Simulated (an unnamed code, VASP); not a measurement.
# Ga16NO23 at 3 levels of theory: results, times and hardware

The system is a supercell of composition Ga16NO23 with a charge of +1 per cell. A run at the HSE06 level (40 atoms, 1×1×1 shifted k mesh) finished in 19 s in the unnamed code, on 8 threads of an AMD EPYC 9R45 (Zen 5), building on an earlier run.

Cell: 40 atoms, edges of 5.399, 10.798 and 10.798 Å, angles of 55.9°, 10.06 Å³ per atom. Single points with forces, run with the unnamed code. Settings: a 1×1×1 shifted k mesh; no spin polarisation. Each run used 8 threads of an AMD EPYC 9R45 (Zen 5).
- PBE (plane waves to 550 eV with PAW (an earlier set)): 2.2 s; gap 2.93 eV, largest force 0.029 eV/Å
- r²SCAN (plane waves to 500 eV with PAW (an earlier set)): 2.9 s; gap 3.48 eV, largest force 0.262 eV/Å
- HSE06 (plane waves to 420 eV with PAW (an earlier set); started from an earlier run; also populations and analysis of states): 19 s; gap 4.58 eV, largest force 0.619 eV/Å

No ratio to PBE is drawn for r²SCAN or HSE06, since the runs differ in settings. At one k point in this cell, the results of HSE06 may be off.

The cell is the same as above. Single points with forces, stress and fields on a grid, run with VASP 6.6.1. Settings: plane waves to 520 eV with PAW (Ga_d, N, O); no spin polarisation.
- PBE (1×1×1 mesh): largest force 0.807 eV/Å
- r²SCAN (1×1×1 shifted mesh): largest force 0.237 eV/Å
- HSE06 (1×1×1 shifted mesh; PRECFOCK = Fast; symmetry off): largest force 0.480 eV/Å

The HSE06 (unnamed code) run was launched with `dft run input.yaml --threads 8 --pin off --max-ram 18841MiB --backend cpu --events-out ev --progress --plain --runs-dir out`.

Times are wall-clock times, each measured once on a host shared with other jobs, which makes it rough. The unnamed code was a development build of December 2026, and later builds may differ in speed. Gaps lie between the cell's highest filled and lowest empty level on the k mesh. The 1×1×1 mesh is coarse, and a denser one would cost more. Results belong to these settings; their convergence is not shown here.
